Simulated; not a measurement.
# Timings for CH3OTe: PBE, CCSD(T) and more

CH3OTe has 6 atoms, and is taken here with a charge of +1 and with spin multiplicity 1. A run at the CCSD(T)/def2-TZVPP level (154 basis functions) needed 18 s, on 2 threads of an Intel Xeon 6975P-C (Granite Rapids). Every run below took under a minute.

Neighbour distances: C–Te 2.39 Å, C–O 1.25 Å, Te–H 1.66 Å, O–H 0.98 Å. Single points, computed with an electronic-structure code. Settings: def2-TZVPP (154 functions); core potential. Each run used 2 threads of an Intel Xeon 6975P-C (Granite Rapids).

| Method | Energy (hartree) | Correlation energy (hartree) | HOMO–LUMO gap (eV) | Wall time | Notes |
| --- | --- | --- | --- | --- | --- |
| PBE-D4 | −382.67968 | – | – | 1.1 s |  |
| r²SCAN-D4 | −382.85221 | – | – | 1.9 s |  |
| B3LYP-D4 | −382.90563 | – | – | 1.3 s |  |
| PBE0-D4 | −382.68987 | – | 4.77 | 1.3 s |  |
| ωB97M-V | −382.73354 | – | – | 4.3 s |  |
| CCSD(T) | −382.01498 | −0.86843 | – | 18 s | 6 frozen orbitals |

At the same numerical settings on the same kind of machine, r²SCAN-D4 took about 1.6 times as long as PBE-D4, ωB97M-V about 3.7 times and CCSD(T) about 15 times.

The CCSD(T) run was launched with `dft run in.yaml --threads 2 --pin off --events-out ev --progress --plain --max-ram 4352MiB`.

Times are wall-clock times, each measured once on a host shared with other jobs, which makes it rough. The program was a development build of December 2026, and later builds may differ in speed. Unless noted, its times include a search for a lower state from other starts. Results belong to these settings; their convergence is not shown here.
